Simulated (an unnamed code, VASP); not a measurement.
# The cost of calculations on WB31As32

The system is a supercell of composition WB31As32 with a charge of −1 per cell. A run at the HSE06 level (64 atoms, 1×1×1 shifted k mesh) finished in 18 s in the unnamed code, on one NVIDIA GB200 GPU and 8 threads of an Arm Neoverse V2.

Cell: 64 atoms, edges of 9.536 Å, angles of 90°, 13.55 Å³ per atom. Single point with forces, populations and analysis of states, run with the unnamed code. Settings: plane waves to 420 eV with PAW; a 1×1×1 shifted k mesh; no spin polarisation; symmetry off. HSE06 took 18 s on one NVIDIA GB200 GPU and 8 threads of an Arm Neoverse V2. Result: largest force 0.172 eV/Å.

At one k point in this cell, the results of HSE06 may be off.

The cell is the same as above. Single point with forces, stress and fields on a grid, run with VASP 6.6.1. Settings: plane waves to 420 eV with PAW (As, B, W_sv); a 1×1×1 shifted k mesh; no spin polarisation; symmetry off; PBEsol. Result: largest force 0.226 eV/Å.

A busy host probably lengthened the run of PBEsol.

The HSE06 run was launched with `dft run in.yaml --threads 8 --pin off --max-ram 118750MiB --runs-dir r --events-out ev --progress --plain --backend cuda --devices 0, --max-vram 170GiB`.

Each time is the wall time of a single run on a host shared with other jobs, which makes it rough. Other jobs may have used the GPU too. The times of the unnamed code are those of a development build of December 2026. The results hold for the settings shown, and need not be converged.
